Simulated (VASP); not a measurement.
# The cost of calculations on TaMnF6

The system is a crystal of composition TaMnF6. A run at the r²SCAN level (8 atoms, 5×5×5 k mesh) finished in 24 min in VASP, with 1 MPI rank on an AMD EPYC 7R13 (Zen 3).

Cell: 8 atoms, space group R-3, edges of 5.343, 5.343 and 5.674 Å, angles of 118.1°, 90° and 120°, 14.72 Å³ per atom. Single points with forces, stress and populations, run with VASP 6.6.1. Settings: a 5×5×5 k mesh; spin-polarised.
- RPBE (plane waves to 600 eV with PAW (F, Mn_pv, Ta_pv)): 4.8 min with 1 MPI rank on an Intel Xeon Platinum 8488C (Sapphire Rapids); no gap, pressure 10.6 GPa, largest force 0.671 eV/Å, net moment 4.00 μB
- r²SCAN (plane waves to 660 eV with PAW (F, Mn_pv, Ta_pv)): 24 min with 1 MPI rank on an AMD EPYC 7R13 (Zen 3); no gap, pressure 4.4 GPa, largest force 0.624 eV/Å, net moment 4.00 μB

No cost ratio is given, since the runs differ in hardware and settings. The forces show that the atoms are well away from equilibrium. The time of r²SCAN includes a first step with PBE, which took 6.8 min.

Each step of the r²SCAN run was launched with `mpirun -np 1 vasp_std > vasp.out`.

Times are wall-clock times, each measured once on a shared host, where other jobs can slow it. The results hold for the settings shown, and need not be converged.
